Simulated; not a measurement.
# What r²SCANh and HSE06 cost for WN2H2ClF

WN2H2ClF has 7 atoms, and is taken here with a charge of +1 and with spin multiplicity 2. A run at the HSE06-D3(BJ)-ATM/def2-TZVP level (182 basis functions) took 25 s, on 4 threads of an Arm Neoverse V1. Every run below took under a minute.

Neighbour distances: W–Cl 2.28 Å, W–F 1.87 Å, W–N 1.74 Å, N–H 1.01 Å. Single points, computed with an electronic-structure code. Settings: core potential. Each run used 4 threads of an Arm Neoverse V1.

| Method | Basis | Energy (hartree) | Wall time | Notes |
| --- | --- | --- | --- | --- |
| HSE06-D3(BJ)-ATM | def2-TZVP (182 functions) | −737.34266 | 25 s | restricted open-shell |
| r²SCANh | def2-SVPD (141 functions) | −737.20770 | 49 s | unrestricted |

No ratio is drawn from the two times, since the runs differ in settings.

The HSE06-D3(BJ)-ATM/def2-TZVP run was launched with `dft run in.yaml --threads 4 --pin off --events-out ev --progress --plain --max-ram 10444MiB`.

Times are wall-clock times, each measured once on a shared host, where other jobs can slow it. The program was a development build of December 2026, and later builds may differ in speed. Unless noted, its times include a search for a lower state from other starts. The results hold for the settings shown, and need not be converged.
